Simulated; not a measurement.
Timings for CH3AlSSi: PBE, CCSD(T) and more

CH3AlSSi has 7 atoms, and is taken here as neutral and with spin multiplicity 1. A run at the CCSD(T)/def2-TZVPP level (199 basis functions) took 46 s, on 2 threads of an Arm Neoverse V1.

Neighbour distances include: Al–Si 2.24 Å, C–S 1.71 Å, Si–C 1.78 Å, Al–C 1.91 Å. Single points, run with an electronic-structure code. Settings: def2-TZVPP (199 functions). Hardware for each run: 2 threads of an Arm Neoverse V1.

Method     Energy (hartree)  Correlation energy (hartree)  HOMO–LUMO gap (eV)  Wall time  Notes
PBE-D4     −969.49663        –                             –                   2.8 s
r²SCAN-D4  −969.89183        –                             –                   6.5 s
B3LYP-D4   −970.06254        –                             –                   3.7 s
PBE0-D4    −969.57537        –                             4.78                4.1 s
ωB97M-V    −969.91124        –                             –                   13 s
CCSD(T)    −968.54256        −0.59312                      –                   46 s       16 frozen orbitals

With matching settings and hardware, r²SCAN-D4 took about 2.3 times as long as PBE-D4, ωB97M-V about 4.5 times and CCSD(T) about 16 times.

The CCSD(T) run was launched with:
    dft run in.yaml --threads 2 --pin off --events-out ev --progress --plain --max-ram 4352MiB

Each time is the wall time of a single run on a host shared with other jobs, which makes it rough. The times of the program are those of a development build of December 2026. Unless noted, its times include a search for a lower state from other starts. The results hold for the settings shown, and need not be converged.
